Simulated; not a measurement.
# Timings for Mo18Te35: PBE, HSE06 and more

The system is a supercell of composition Mo18Te35 with a charge of +1 per cell. A run at the HSE06 level (53 atoms, 1×1×1 shifted k mesh) took 2.1 min, on one NVIDIA H100 GPU and 2 threads of an AMD EPYC 7R13 (Zen 3), building on an earlier run. Every run below took under five minutes.

Cell: 53 atoms, edges of 10.419, 10.419 and 13.773 Å, angles of 90°, 90° and 120°, 24.43 Å³ per atom. Single points with forces, run with an electronic-structure code. Settings: a 1×1×1 shifted k mesh; spin-polarised; total moment held. Each one ran with one NVIDIA H100 GPU and 2 threads of an AMD EPYC 7R13 (Zen 3).
- LDA (plane waves to 420 eV with PAW (an earlier set)): 8.5 s; gap 0.03 eV, largest force 0.486 eV/Å, net moment 1.00 μB
- PBE (plane waves to 550 eV with PAW (an earlier set)): 4.5 s; gap 0.04 eV, largest force 0.034 eV/Å, net moment 1.00 μB
- r²SCAN (plane waves to 500 eV with PAW (an earlier set)): 20 s; gap 0.07 eV, largest force 0.347 eV/Å, net moment 1.00 μB
- HSE06 (plane waves to 420 eV with PAW (an earlier set); started from an earlier run; also populations, field gradients and analysis of states): 2.1 min; largest force 0.571 eV/Å

No ratio to PBE is drawn for r²SCAN or HSE06, since the runs differ in settings. At one k point in this cell, the results of HSE06 may be off.

Each time is the wall time of a single run on a host shared with other jobs, which makes it rough. Other jobs may have used the GPU too. The times of the program are those of a development build of December 2026. With spin, its times can include a search for a lower state. Gaps lie between the cell's highest filled and lowest empty level on the k mesh. Some runs may not have reached the lowest state. The results hold for the settings shown, and need not be converged.
